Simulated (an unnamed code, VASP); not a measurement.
# MgGeAs2 at 5 levels of theory: results, times and hardware

The system is a crystal of composition MgGeAs2. A run at the HSE06 level (8 atoms, 4×4×4 k mesh) finished in 2.2 min in the unnamed code, on 4 threads of an Intel Xeon 6975P-C (Granite Rapids).

Cell: 8 atoms, space group I-42d, edges of 6.972 Å, angles of 129.4°, 129.4° and 74.4°, 24.67 Å³ per atom. Single points with forces, stress and bands on a path, computed with the unnamed code. Settings: no spin polarisation. Hardware for each run: 4 threads of an Intel Xeon 6975P-C (Granite Rapids).

| Method | Basis | k mesh | Gap (eV) | Pressure (GPa) | Largest force (eV/Å) | Wall time | Notes |
| --- | --- | --- | --- | --- | --- | --- | --- |
| PBE | PAW, 420 eV | 6×6×6 | 0.75 | 2.0 | 0.152 | 11 s | also fields on a grid |
| r²SCAN | PAW, 500 eV | 6×6×6 | 1.21 | 0.0 | 0.001 | 10 s |  |
| HSE06 | PAW, 420 eV | 4×4×4 | 1.51 | 0.1 | 0.036 | 2.2 min |  |
| PBE0 | PAW, 420 eV | 4×4×4 | 2.10 | 0.0 | 0.051 | 2.2 min |  |

No ratio to PBE is drawn for r²SCAN, HSE06 or PBE0, since the runs differ in settings.

Starting cell: 8 atoms, space group I-42d, edges of 6.950 Å, angles of 129.1°, 129.1° and 74.8°, 24.59 Å³ per atom. Relaxation of cell and atoms, run with VASP 6.6.1. Settings: plane waves to 660 eV with PAW (As, Ge_d, Mg); a 6×6×6 k mesh; no spin polarisation; r²SCAN+rVV10. Result: relaxed volume 24.43 Å³/atom, gap 1.22 eV.

r²SCAN+rVV10 includes a first relaxation with PBE.

The HSE06 run was launched with `dft run input.yaml --threads 4 --pin off --max-ram 5529MiB --backend cpu --events-out ev --progress --plain --runs-dir out`.

Each time is the wall time of a single run on a host shared with other jobs, which makes it rough. The times of the unnamed code are those of a development build of December 2026. Gaps are read on the k mesh, which can miss the band edges. Results belong to these settings; their convergence is not shown here.
